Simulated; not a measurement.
# GeSiH3Br at 3 levels of theory: results, times and hardware

GeSiH3Br (SMILES [SiH3][Ge][Br]) has 6 atoms, and is taken here as neutral and with spin multiplicity 1. A run at the CCSD(T)/def2-TZVP level (151 basis functions) finished in 31 s, on 2 threads of an Intel Xeon Platinum 8259CL (Cascade Lake). Every run below took under a minute.

Neighbour distances: Ge–Br 2.35 Å, Ge–Si 2.48 Å, Si–H 1.50 Å. Single points, computed with an electronic-structure code. Hardware for each run: 2 threads of an Intel Xeon Platinum 8259CL (Cascade Lake).

| Method | Basis | Energy (hartree) | Correlation energy (hartree) | HOMO–LUMO gap (eV) | Dipole (D) | Wall time | Notes |
| --- | --- | --- | --- | --- | --- | --- | --- |
| PBE0 | def2-TZVPD (181 functions) | −4941.79900 | – | 3.22 | 1.60 | 7.2 s | also forces |
| CCSD(T) | def2-TZVP (151 functions) | −4939.16875 | −0.67419 | – | – | 31 s | 23 frozen orbitals |

No ratio is drawn from the two times, since the runs differ in settings.

Another geometry was used too. Neighbour distances: Ge–Br 2.36 Å, Ge–Si 2.46 Å, Si–H 1.47 Å. Single point, run with an electronic-structure code. Settings: def2-SVP (97 functions); no search from other starts. r²SCAN-D4 took 1.4 s on 2 threads of an Intel Xeon Platinum 8259CL (Cascade Lake). Result: energy −4941.76390 hartree, HOMO–LUMO gap 1.73 eV.

The CCSD(T)/def2-TZVP run was launched with `dft run input.yaml --threads 2 --pin off --max-ram 4350MiB --events-out events.jsonl --progress --plain --runs-dir runs`.

Times are wall-clock times, each measured once on a host shared with other jobs, which makes it rough. The program was a development build of December 2026, and later builds may differ in speed. Unless noted, its times include a search for a lower state from other starts. Results belong to these settings; their convergence is not shown here.
